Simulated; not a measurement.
# What HF and r²SCAN cost for Al2NH2F2

Al2NH2F2 (SMILES [F][Al]1[NH2]->[Al]1[F]) has 7 atoms, and is taken here as neutral and with spin multiplicity 2. A run at the r²SCAN-D4/def2-SVP level (88 basis functions) needed 3.9 s, on 2 threads of an Intel Xeon Platinum 8259CL (Cascade Lake).

Neighbour distances: Al–Al 2.54 Å, Al–F 1.68 Å, Al–N 2.03 Å, N–H 1.02 Å. Single points, run with an electronic-structure code. Settings: unrestricted. Each one ran with 2 threads of an Intel Xeon Platinum 8259CL (Cascade Lake).

| Method | Basis | Energy (hartree) | Wall time | Notes |
| --- | --- | --- | --- | --- |
| r²SCAN-D4 | def2-SVP (88 functions) | −740.11469 | 3.9 s | no search from other starts |
| HF | STO-3G (35 functions) | −729.01939 | 0.58 s |  |

No ratio is drawn from the two times, since the runs differ in settings.

The r²SCAN-D4/def2-SVP run was launched with `dft run input.yaml --threads 2 --pin off --max-ram 4350MiB --events-out events.jsonl --progress --plain --runs-dir runs`.

Times are wall-clock times, each measured once on a shared host, where other jobs can slow it. The times of the program are those of a development build of December 2026. Unless noted, its times include a search for a lower state from other starts. The results hold for the settings shown, and need not be converged.
